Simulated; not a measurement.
TaSi22O48: results and run times by method

The system is a supercell of composition TaSi22O48 with a charge of −1 per cell. A run at the HSE06 level (71 atoms, 1×1×1 shifted k mesh) finished in 3.5 min, on 7 threads of an Arm Neoverse V2.

Starting cell: 71 atoms, edges of 9.902, 9.902 and 10.886 Å, angles of 90°, 90° and 120°, 13.02 Å³ per atom. Relaxation of the atoms, computed with an electronic-structure code. Further output: populations. Settings: plane waves to 420 eV with PAW; a 1×1×1 shifted k mesh; spin-polarised; symmetry off. PBEsol took 59 s on one NVIDIA GB200 GPU and 8 threads of an Arm Neoverse V2. Result: gap 3.84 eV.

Cell: 71 atoms, edges of 9.902, 9.902 and 10.886 Å, angles of 90°, 90° and 120°, 13.02 Å³ per atom. Its atoms' positions may differ from those above. Single point with forces, populations and analysis of states, computed with an electronic-structure code. Settings: plane waves to 420 eV with PAW; a 1×1×1 shifted k mesh; no spin polarisation; symmetry off. HSE06 took 3.5 min on 7 threads of an Arm Neoverse V2. Result: gap 5.74 eV, largest force 0.721 eV/Å.

The forces show that the atoms are well away from equilibrium.

The HSE06 run was launched with:
    dft run in.yaml --threads 7 --pin off --max-ram 13300MiB --runs-dir r --events-out ev --progress --plain

Each time is the wall time of a single run on a host shared with other jobs, which makes it rough. Other jobs may have used the GPU too. The program was a development build of December 2026, and later builds may differ in speed. With spin, its times can include a search for a lower state. Gaps lie between the cell's highest filled and lowest empty level on the k mesh. The 1×1×1 mesh is coarse, and a denser one would cost more. Some runs may not have reached the lowest state. The results hold for the settings shown, and need not be converged.
